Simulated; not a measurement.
CH2AlISi at 2 levels of theory: results, times and hardware

CH2AlISi has 6 atoms, and is taken here as neutral and with spin multiplicity 1. A run at the r²SCAN-D4/def2-SVP level (86 basis functions) needed 3.3 s, on 1 thread of an Arm Neoverse V1. Every run below took under ten seconds.

Neighbour distances include: Al–I 2.72 Å, C–I 2.31 Å, Si–C 1.78 Å, Al–C 1.96 Å. Single points, computed with an electronic-structure code. Hardware for each run: 1 thread of an Arm Neoverse V1.

Method     Basis                    Energy (hartree)  Wall time  Notes
r²SCAN-D4  def2-SVP (86 functions)  −868.67747        3.3 s      no search from other starts; core potential
HF         STO-3G (52 functions)    −7413.76106       0.68 s

No cost ratio is given, since the runs differ in settings.

The r²SCAN-D4/def2-SVP run was launched with:
    dft run input.yaml --threads 1 --pin off --max-ram 2610MiB --events-out events.jsonl --progress --plain --runs-dir runs

Times are wall-clock times, each measured once on a shared host, where other jobs can slow it. The program was a development build of December 2026, and later builds may differ in speed. Unless noted, its times include a search for a lower state from other starts. Results belong to these settings; their convergence is not shown here.
